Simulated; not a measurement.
# What PBE and r²SCAN cost for TaAg7S6

The system is a periodic cell of composition TaAg7S6. A run at the r²SCAN level (28 atoms, 5×4×3 k mesh) needed 4.8 min, on 4 threads of an Arm Neoverse V2.

Starting cell: 28 atoms, space group Pc, edges of 7.453, 7.403 and 12.902 Å, angles of 90°, 125.2° and 90°, 20.77 Å³ per atom. Relaxation of the atoms, run with an electronic-structure code. Further output: populations, fields on a grid and field gradients. Settings: plane waves to 420 eV with PAW; a 5×4×3 k mesh; no spin polarisation. PBE took 7.5 min on 4 threads of an Intel Xeon Platinum 8488C (Sapphire Rapids). Result: gap 0.82 eV.

Cell: 28 atoms, space group Pc, edges of 7.453, 7.403 and 12.902 Å, angles of 90°, 125.2° and 90°, 20.77 Å³ per atom. Single point with forces, stress, populations, fields on a grid and field gradients, run with an electronic-structure code. Settings: plane waves to 500 eV with PAW; a 5×4×3 k mesh; no spin polarisation. r²SCAN took 4.8 min on 4 threads of an Arm Neoverse V2. Result: gap 1.17 eV, pressure 0.3 GPa, largest force 0.272 eV/Å.

The r²SCAN run was launched with `dft run input.yaml --threads 4 --pin off --max-ram 8192MiB --backend cpu --events-out ev --progress --plain --runs-dir out`.

Each time is the wall time of a single run on a host shared with other jobs, which makes it rough. The program was a development build of December 2026, and later builds may differ in speed. Gaps are read on the k mesh, which can miss the band edges. Results belong to these settings; their convergence is not shown here.
